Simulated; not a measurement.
# Timings for C7H5NS: LDA, CCSD(T) and more

C7H5NS (SMILES N#Cc1ccc(S)cc1) has 14 atoms, and is taken here as neutral and with spin multiplicity 1. A run at the CCSD(T)/def2-SVP level (155 basis functions) finished in 48 s, on 4 threads of an Arm Neoverse V1.

Neighbour distances at the start include: C–S 1.77 Å, C–N 1.17 Å, C–C 1.39 to 1.43 Å, S–H 1.36 Å. Geometry optimisations, computed with an electronic-structure code.
- LDA (def2-SVP, 155 functions): 8.4 s on 4 threads of an AMD EPYC 9R14 (Zen 4); energy −718.03704 hartree, dipole 4.67 D
- HF (6-31G*, 149 functions): 11 s on 4 threads of an AMD EPYC 9R14 (Zen 4); energy −719.94437 hartree, dipole 4.12 D
- PBE0-D4 (def2-TZVP, 315 functions): 48 s on 4 threads of an Arm Neoverse V2; energy −722.29993 hartree, dipole 4.52 D

No ratio to LDA/def2-SVP is drawn for PBE0-D4/def2-TZVP, since the runs differ in hardware and settings.

Another geometry was used too. Neighbour distances include: C–S 1.76 Å, C–N 1.16 Å, C–C 1.39 to 1.43 Å, S–H 1.35 Å. Single points, run with an electronic-structure code. Each run used 4 threads of an Arm Neoverse V1.
- MP2 (def2-TZVPP, 360 functions; 13 frozen orbitals): 14 s; energy −721.53377 hartree, correlation energy −1.44617 hartree
- CCSD(T) (def2-SVP, 155 functions; 13 frozen orbitals): 48 s; energy −720.87404 hartree, correlation energy −1.28225 hartree

No cost ratio is given, since the runs differ in settings.

The CCSD(T)/def2-SVP run was launched with `dft run input.yaml --threads 4 --pin off --max-ram 7830MiB --events-out events.jsonl --progress --plain --runs-dir runs`.

Times are wall-clock times, each measured once on a host shared with other jobs, which makes it rough. The program was a development build of December 2026, and later builds may differ in speed. Unless noted, its times include a search for a lower state from other starts. Results belong to these settings; their convergence is not shown here.
